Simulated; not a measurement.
# The cost of calculations on CH7NOSi2

CH7NOSi2 (SMILES NC1O[SiH]1[SiH3]) has 12 atoms, and is taken here as neutral and with spin multiplicity 1. A run at the CCSD(T)/def2-TZVPP level (275 basis functions) needed 3.5 min, on 4 threads of an Arm Neoverse V1.

Neighbour distances include: Si–Si 2.33 Å, Si–O 1.67 Å, Si–C 1.82 Å, C–O 1.50 Å. Single points, computed with an electronic-structure code. Each one ran with 4 threads of an Arm Neoverse V1.

| Method | Basis | Energy (hartree) | Correlation energy (hartree) | HOMO–LUMO gap (eV) | Dipole (D) | Wall time | Notes |
| --- | --- | --- | --- | --- | --- | --- | --- |
| BLYP-D4 | def2-TZVPP (275 functions) | −751.30864 | – | 3.89 | – | 2.3 s |  |
| revPBE-D4 | def2-TZVPP (275 functions) | −751.20364 | – | 3.90 | – | 2.2 s |  |
| B97M-V | def2-TZVPP (275 functions) | −751.16756 | – | 4.29 | – | 11 s |  |
| r²SCAN-D4 | def2-TZVPP (275 functions) | −751.20512 | – | 4.30 | 0.78 | 5.5 s | also forces |
| HSE06-D4 | def2-TZVPP (275 functions) | −750.89547 | – | 5.18 | – | 3.9 s |  |
| PBE0-D4 | def2-TZVPP (275 functions) | −750.91780 | – | 5.95 | – | 3.8 s |  |
| r²SCAN0-D4 | def2-TZVPP (275 functions) | −751.17174 | – | 6.21 | – | 6.0 s |  |
| PBE-QIDH | def2-TZVPP (275 functions) | −750.71209 | – | – | – | 6.5 s | 13 frozen orbitals |
| MP2 | def2-QZVPP (521 functions) | −750.13345 | −0.92490 | – | – | 29 s | 13 frozen orbitals |
| RPA@PBE | def2-TZVPP (275 functions) | −750.55771 | −1.44742 | – | – | 7.5 s | 13 frozen orbitals |
| CCSD(T) | def2-TZVPP (275 functions) | −750.12821 | −0.94603 | – | – | 3.5 min | 13 frozen orbitals |

At the same numerical settings on the same kind of machine, PBE-QIDH/def2-TZVPP took about 2.8 times as long as BLYP-D4/def2-TZVPP, RPA@PBE/def2-TZVPP about 3.3 times and CCSD(T)/def2-TZVPP about 91 times. No ratio to BLYP-D4/def2-TZVPP is drawn for r²SCAN-D4/def2-TZVPP or MP2/def2-QZVPP, since the runs differ in settings.

Each time is the wall time of a single run on a host shared with other jobs, which makes it rough. The times of the program are those of a development build of December 2026. Unless noted, its times include a search for a lower state from other starts. Results belong to these settings; their convergence is not shown here.
